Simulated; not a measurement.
# What PBE and B3LYP cost for AlSi2NH5

AlSi2NH5 (SMILES [SiH3][Al]1[NH][SiH+]1) has 9 atoms, and is taken here with a charge of +1 and with spin multiplicity 1. A geometry optimisation at the B3LYP-D4/6-31G* level (82 basis functions) finished in 33 s, on 1 thread of an Arm Neoverse V1.

Neighbour distances at the start include: Al–Si 2.43 to 2.45 Å, Si–N 1.75 Å, Al–N 1.83 Å, Si–H 1.48 Å. Geometry optimisations, run with an electronic-structure code.
- PBE-D4 (def2-SVP, 93 functions; unrestricted): 10 s on 2 threads of an Intel Xeon 6975P-C (Granite Rapids); energy −878.11329 hartree
- revPBE (STO-3G, 37 functions): 17 s on 1 thread of an Arm Neoverse V1; energy −868.47056 hartree
- B3LYP-D4 (6-31G*, 82 functions): 33 s on 1 thread of an Arm Neoverse V1; energy −878.93661 hartree

No ratio to PBE-D4/def2-SVP is drawn for B3LYP-D4/6-31G*, since the runs differ in hardware and settings.

The B3LYP-D4/6-31G* run was launched with `dft run input.yaml --threads 1 --pin off --max-ram 2048MiB --backend cpu --events-out ev --progress --plain --runs-dir out`.

Each time is the wall time of a single run on a host shared with other jobs, which makes it rough. The times of the program are those of a development build of December 2026. Unless noted, its times include a search for a lower state from other starts. Results belong to these settings; their convergence is not shown here.
